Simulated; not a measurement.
# What r²SCAN and CCSD(T) cost for C3H5F3OSi

C3H5F3OSi (SMILES FC(F)(F)C1OC1[SiH3]) has 13 atoms, and is taken here as neutral and with spin multiplicity 1. A run at the CCSD(T)/def2-SVP level (141 basis functions) needed 40 s, on 2 threads of an Intel Xeon Platinum 8375C (Ice Lake). Every run below took under a minute.

Neighbour distances include: Si–C 1.91 Å, C–F 1.34 to 1.35 Å, C–O 1.40 to 1.45 Å, C–C 1.48 to 1.52 Å. Single points, run with an electronic-structure code. Each one ran with 2 threads of an Intel Xeon Platinum 8375C (Ice Lake).

| Method | Basis | Energy (hartree) | Correlation energy (hartree) | Wall time | Notes |
| --- | --- | --- | --- | --- | --- |
| MP2 | def2-TZVPP (329 functions) | −780.38069 | −1.58232 | 12 s | 12 frozen orbitals |
| CCSD(T) | def2-SVP (141 functions) | −779.40841 | −1.31013 | 40 s | 12 frozen orbitals |

No cost ratio is given, since the runs differ in settings.

Another geometry was used too. Neighbour distances include: Si–C 1.91 Å, C–F 1.33 to 1.35 Å, C–O 1.38 to 1.41 Å, C–C 1.47 to 1.52 Å. Single point, computed with an electronic-structure code. Settings: def2-SVP (141 functions); no search from other starts. r²SCAN-D4 took 1.9 s on 2 threads of an Intel Xeon Platinum 8375C (Ice Lake). Result: energy −780.80356 hartree, HOMO–LUMO gap 7.15 eV.

The CCSD(T)/def2-SVP run was launched with `dft run input.yaml --threads 2 --pin off --max-ram 5220MiB --events-out events.jsonl --progress --plain --runs-dir runs`.

Each time is the wall time of a single run on a host shared with other jobs, which makes it rough. The times of the program are those of a development build of December 2026. Unless noted, its times include a search for a lower state from other starts. The results hold for the settings shown, and need not be converged.
